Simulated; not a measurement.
# What r²SCAN and CCSD(T) cost for C3H5BrF2

C3H5BrF2 (SMILES CC(F)(F)CBr) has 11 atoms, and is taken here as neutral and with spin multiplicity 1. A run at the CCSD(T)/def2-SVP level (127 basis functions) finished in 31 s, on 2 threads of an Intel Xeon at 2.7 GHz. Every run below took under a minute.

Neighbour distances: C–Br 1.94 Å, C–F 1.36 to 1.38 Å, C–C 1.50 to 1.52 Å, C–H 1.10 Å. Single points, computed with an electronic-structure code. Each run used 2 threads of an Intel Xeon at 2.7 GHz.
- MP2 (def2-TZVPP, 273 functions; 14 frozen orbitals): 13 s; energy −2889.23674 hartree, correlation energy −1.28380 hartree
- CCSD(T) (def2-SVP, 127 functions; 14 frozen orbitals): 31 s; energy −2888.33795 hartree, correlation energy −1.08173 hartree

No cost ratio is given, since the runs differ in settings.

Another geometry was used too. Neighbour distances: C–Br 1.95 Å, C–F 1.36 Å, C–C 1.52 Å, C–H 1.09 Å. Single point, computed with an electronic-structure code. Settings: def2-SVP (127 functions); no search from other starts. r²SCAN-D4 took 2.4 s on 2 threads of an Intel Xeon at 2.7 GHz. Result: energy −2890.46529 hartree.

The CCSD(T)/def2-SVP run was launched with `dft run input.yaml --threads 2 --pin off --max-ram 4350MiB --events-out events.jsonl --progress --plain --runs-dir runs`.

Times are wall-clock times, each measured once on a host shared with other jobs, which makes it rough. The program was a development build of December 2026, and later builds may differ in speed. Unless noted, its times include a search for a lower state from other starts. The results hold for the settings shown, and need not be converged.
